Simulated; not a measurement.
# CH4CuOSi: results and run times by method

CH4CuOSi has 8 atoms, and is taken here as neutral and with spin multiplicity 2. A run at the r²SCAN-D4/def2-SVP level (97 basis functions) took 5.4 s, on 2 threads of an Arm Neoverse V1. Every run below took under a minute.

Neighbour distances: Si–O 1.56 Å, C–O 1.31 Å, Cu–H 1.60 Å, C–H 1.07 Å. No bond of normal length joins CH2OSi and CuH2, which come within 2.85 Å. Single points, run with an electronic-structure code. Settings: unrestricted. Hardware for each run: 2 threads of an Arm Neoverse V1.

| Method | Basis | Energy (hartree) | Wall time | Notes |
| --- | --- | --- | --- | --- |
| r²SCAN-D4 | def2-SVP (97 functions) | −2045.05097 | 5.4 s | no search from other starts |
| HF | STO-3G (41 functions) | −2019.49132 | 19 s |  |

No ratio is drawn from the two times, since the runs differ in settings. ⟨S²⟩ of the unrestricted determinant reaches 2.66, against 0.75 for a pure spin state.

The r²SCAN-D4/def2-SVP run was launched with `dft run input.yaml --threads 2 --pin off --max-ram 4350MiB --events-out events.jsonl --progress --plain --runs-dir runs`.

Each time is the wall time of a single run on a shared host, where other jobs can slow it. The times of the program are those of a development build of December 2026. Unless noted, its times include a search for a lower state from other starts. Results belong to these settings; their convergence is not shown here.
